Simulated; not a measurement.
# C2H10AlBSi: results and run times by method

C2H10AlBSi (SMILES [BH2][Al]([CH3])[CH2][SiH3]) has 15 atoms, and is taken here as neutral and with spin multiplicity 1. A run at the CCSD(T)/def2-SVP level (128 basis functions) took 14 s, on 2 threads of an Intel Xeon Platinum 8259CL (Cascade Lake). Every run below took under a minute.

Neighbour distances include: Si–C 1.87 Å, Al–C 1.97 Å, Al–B 2.12 Å, Si–H 1.50 Å. Single points, computed with an electronic-structure code. Each run used 2 threads of an Intel Xeon Platinum 8259CL (Cascade Lake).
- MP2 (def2-TZVPP, 317 functions; 13 frozen orbitals): 13 s; energy −637.77946 hartree, correlation energy −0.66098 hartree
- CCSD(T) (def2-SVP, 128 functions; 13 frozen orbitals): 14 s; energy −637.44883 hartree, correlation energy −0.63212 hartree

No ratio is drawn from the two times, since the runs differ in settings.

Another geometry was used too. Neighbour distances include: Si–C 1.90 Å, Al–C 2.00 to 2.01 Å, Al–B 2.09 Å, Si–H 1.47 Å. Single point, run with an electronic-structure code. Settings: def2-SVP (128 functions); no search from other starts. r²SCAN-D4 took 2.7 s on 2 threads of an Intel Xeon Platinum 8259CL (Cascade Lake). Result: energy −638.57548 hartree, HOMO–LUMO gap 2.76 eV.

The CCSD(T)/def2-SVP run was launched with `dft run input.yaml --threads 2 --pin off --max-ram 5220MiB --events-out events.jsonl --progress --plain --runs-dir runs`.

Times are wall-clock times, each measured once on a host shared with other jobs, which makes it rough. The times of the program are those of a development build of December 2026. Unless noted, its times include a search for a lower state from other starts. Results belong to these settings; their convergence is not shown here.
